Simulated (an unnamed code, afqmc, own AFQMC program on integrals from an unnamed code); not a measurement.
# SiNF: results and run times by method

SiNF has 3 atoms, and is taken here as neutral and with spin multiplicity 3, which need not be its ground state. A run at the CCSD(T)/def2-QZVPP level (184 basis functions) took 1.8 min in the unnamed code, on 4 threads of an Arm Neoverse N1.

Neighbour distances: Si–F 1.58 Å, Si–N 1.56 Å. Single points, run with the unnamed code. Settings: unrestricted.

| Method | Basis | Energy (hartree) | Correlation energy (hartree) | Wall time | Hardware | Notes |
| --- | --- | --- | --- | --- | --- | --- |
| LDA | cc-pVDZ (46 functions) | −441.69028 | – | 0.84 s | 1 thread, Arm Neoverse V1 |  |
| PBE | cc-pVDZ (46 functions) | −443.62988 | – | 1.6 s | 1 thread, Arm Neoverse V1 |  |
| B97M-V | cc-pVDZ (46 functions) | −443.81194 | – | 7.5 s | 1 thread, Arm Neoverse V1 |  |
| r²SCAN | cc-pVDZ (46 functions) | −443.83549 | – | 4.7 s | 1 thread, Arm Neoverse V1 |  |
| HF | cc-pVDZ (46 functions) | −442.67505 | – | 1.6 s | 1 thread, Arm Neoverse V1 |  |
| B3LYP | cc-pVDZ (46 functions) | −443.94554 | – | 1.6 s | 1 thread, Arm Neoverse V1 |  |
| PBE0 | cc-pVDZ (46 functions) | −443.64800 | – | 1.7 s | 1 thread, Arm Neoverse V1 |  |
| ωB97M-V | cc-pVDZ (46 functions) | −443.87615 | – | 7.0 s | 1 thread, Arm Neoverse V1 |  |
| B2PLYP | cc-pVDZ (46 functions) | −443.68422 | – | 2.2 s | 1 thread, Arm Neoverse V1 | 7 frozen orbitals |
| MP2 | def2-SVP (46 functions) | −442.85249 | −0.39756 | 2.2 s | 1 thread, Arm Neoverse V1 | 7 frozen orbitals; also forces |
| RPA@PBE | cc-pVDZ (46 functions) | −443.27575 | −0.63359 | 2.7 s | 1 thread, Arm Neoverse V1 | 7 frozen orbitals |
| CCSD(T) | cc-pVDZ (46 functions) | −443.10797 | −0.43292 | 11 s | 1 thread, Arm Neoverse V1 | 7 frozen orbitals |
| CCSD(T) | def2-TZVPP (104 functions) | −443.32253 | −0.55034 | 28 s | 1 × NVIDIA H100 + 2 threads, AMD EPYC 7R13 (Zen 3) | 7 frozen orbitals |
| CCSD(T) | def2-QZVPP (184 functions) | −443.38203 | −0.59293 | 1.8 min | 4 threads, Arm Neoverse N1 | 7 frozen orbitals |
| CCSDT(Q) | cc-pVDZ (46 functions) | −443.11147 | −0.43641 | 64 s | 1 thread, Arm Neoverse V1 | 7 frozen orbitals |
| CCSDTQ | STO-3G (19 functions) | −437.27122 | −0.15586 | 77 s | 1 thread, Arm Neoverse V1 | 7 frozen orbitals |

No ratio to PBE/cc-pVDZ is drawn for the higher levels, because of different hardware or settings or searches for a lower state. ⟨S²⟩ of the unrestricted determinant reaches 2.22, against 2.00 for a pure spin state. CCSDT(Q)/cc-pVDZ lies 3.50 millihartree below CCSD(T)/cc-pVDZ. The T1 diagnostic reaches 0.064, so coupled cluster is less dependable here than usual.

Another geometry was used too. Neighbour distances: Si–F 1.59 Å, Si–N 1.67 Å. The geometry need not be a minimum. Single point, run with afqmc (an in-house AFQMC program). Settings: cc-pVDZ (46 functions); unrestricted; 16 correlated electrons; integrals made beforehand. AFQMC/HF (phaseless, with the HF trial state; statistical error 2.63 millihartree) result: energy −443.15942 hartree.

The CCSD(T)/def2-QZVPP run was launched with `dft run in.yaml --threads 4 --pin off --events-out ev --progress --plain --max-ram 9574MiB`.

Each time is the wall time of a single run on a host shared with other jobs, which makes it rough. Other jobs may have used the GPU too. The times of the unnamed code are those of a development build of December 2026. Unless noted, its times include a search for a lower state from other starts. Results belong to these settings; their convergence is not shown here.
